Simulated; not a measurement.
# The cost of calculations on C4H9ClO2S

C4H9ClO2S (SMILES CC(C)(C)S(=O)(=O)Cl) has 17 atoms, and is taken here as neutral and with spin multiplicity 3, which need not be its ground state. A run at the PBE0/def2-SVPD level (252 basis functions) took 72 s, on 4 threads of an Arm Neoverse V1. Every run below took under five minutes.

Neighbour distances include: S–Cl 2.16 Å, S–O 1.46 Å, C–S 1.87 Å, C–C 1.52 to 1.53 Å. Single point, computed with an electronic-structure code. Settings: def2-SVPD (252 functions); unrestricted. PBE0 took 72 s on 4 threads of an Arm Neoverse V1. Result: energy −1165.37496 hartree.

Another geometry was used too. Neighbour distances include: S–Cl 2.04 Å, S–O 1.43 Å, C–S 1.84 Å, C–C 1.51 to 1.52 Å. Single point, run with an electronic-structure code. Settings: def2-SVP (165 functions); unrestricted; no search from other starts. r²SCAN-D4 took 7.5 s on 4 threads of an Arm Neoverse V1. Result: energy −1165.72173 hartree.

The PBE0/def2-SVPD run was launched with `dft run input.yaml --threads 4 --pin off --max-ram 7830MiB --events-out events.jsonl --progress --plain --runs-dir runs`.

Times are wall-clock times, each measured once on a host shared with other jobs, which makes it rough. The times of the program are those of a development build of December 2026. Unless noted, its times include a search for a lower state from other starts. The results hold for the settings shown, and need not be converged.
